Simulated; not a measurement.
# What BLYP and CCSD(T) cost for C2H4FNSi

C2H4FNSi (SMILES N#C[SiH2]CF) has 9 atoms, and is taken here as neutral and with spin multiplicity 1. A run at the CCSD(T)/def2-TZVPP level (222 basis functions) finished in 2.5 min, on 2 threads of an Arm Neoverse V2.

Neighbour distances include: Si–C 1.85 to 1.89 Å, C–F 1.39 Å, C–N 1.15 Å, Si–H 1.48 Å. Single points, computed with an electronic-structure code. Each one ran with 2 threads of an Arm Neoverse V2.

| Method | Basis | Energy (hartree) | Correlation energy (hartree) | HOMO–LUMO gap (eV) | Dipole (D) | Wall time | Notes |
| --- | --- | --- | --- | --- | --- | --- | --- |
| BLYP-D4 | def2-TZVPP (222 functions) | −522.75246 | – | 6.04 | – | 2.6 s |  |
| revPBE-D4 | def2-TZVPP (222 functions) | −522.67617 | – | 6.03 | – | 2.8 s |  |
| B97M-V | def2-TZVPP (222 functions) | −522.66943 | – | 6.64 | – | 14 s |  |
| r²SCAN-D4 | def2-TZVPP (222 functions) | −522.64316 | – | 6.53 | 2.02 | 7.0 s | also forces |
| CAM-B3LYP-D4 | def2-TZVPP (222 functions) | −522.71299 | – | 11.00 | – | 4.3 s |  |
| HSE06-D4 | def2-TZVPP (222 functions) | −522.39560 | – | 7.68 | – | 4.3 s |  |
| PBE0-D4 | def2-TZVPP (222 functions) | −522.41371 | – | 8.47 | – | 3.9 s |  |
| B2PLYP | def2-TZVPP (222 functions) | −522.51112 | – | – | – | 7.0 s | 9 frozen orbitals |
| MP2 | def2-QZVPP (418 functions) | −521.94080 | −0.93848 | – | – | 26 s | 9 frozen orbitals |
| RPA@PBE | def2-TZVPP (222 functions) | −522.32562 | −1.40113 | – | – | 6.5 s | 9 frozen orbitals |
| CCSD(T) | def2-TZVPP (222 functions) | −521.92159 | −0.93811 | – | – | 2.5 min | 9 frozen orbitals |

On like hardware and at like settings, B2PLYP/def2-TZVPP took about 2.7 times as long as BLYP-D4/def2-TZVPP, RPA@PBE/def2-TZVPP about 2.5 times and CCSD(T)/def2-TZVPP about 58 times. No ratio to BLYP-D4/def2-TZVPP is drawn for r²SCAN-D4/def2-TZVPP or MP2/def2-QZVPP, since the runs differ in settings.

The CCSD(T)/def2-TZVPP run was launched with `dft run in.yaml --threads 2 --pin off --events-out ev --progress --plain --max-ram 4352MiB`.

Times are wall-clock times, each measured once on a shared host, where other jobs can slow it. The times of the program are those of a development build of December 2026. Unless noted, its times include a search for a lower state from other starts. The results hold for the settings shown, and need not be converged.
